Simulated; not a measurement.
# The cost of calculations on C2HO

C2HO (SMILES [C]=C[O-]) has 4 atoms, and is taken here with a charge of −1 and with spin multiplicity 3, which need not be its ground state. A run at the CCSD(T)/def2-TZVPPD level (131 basis functions) took 39 s, on 2 threads of an Intel Xeon at 2.5 GHz (Skylake/Cascade Lake). Every run below took under a minute.

Neighbour distances: C–O 1.26 Å, C–C 1.41 Å, C–H 1.17 Å. Single points, run with an electronic-structure code. Settings: unrestricted. Hardware for each run: 2 threads of an Intel Xeon at 2.5 GHz (Skylake/Cascade Lake).
- r²SCAN-D4 (def2-SVPD, 71 functions; no search from other starts): 3.9 s; energy −151.70960 hartree
- HF (STO-3G, 16 functions): 1.1 s; energy −148.90311 hartree

No cost ratio is given, since the runs differ in settings. ⟨S²⟩ of the unrestricted determinant reaches 2.17, against 2.00 for a pure spin state.

Another geometry was used too. Neighbour distances: C–O 1.26 Å, C–C 1.42 Å, C–H 1.13 Å. Single point, run with an electronic-structure code. Settings: def2-TZVPPD (131 functions); unrestricted. CCSD(T) (3 frozen orbitals) took 39 s on 2 threads of an Intel Xeon at 2.5 GHz (Skylake/Cascade Lake). Result: energy −151.65930 hartree, correlation energy −0.54238 hartree.

The CCSD(T)/def2-TZVPPD run was launched with `dft run input.yaml --threads 2 --pin off --max-ram 4350MiB --events-out events.jsonl --progress --plain --runs-dir runs`.

Times are wall-clock times, each measured once on a host shared with other jobs, which makes it rough. The times of the program are those of a development build of December 2026. Unless noted, its times include a search for a lower state from other starts. Results belong to these settings; their convergence is not shown here.
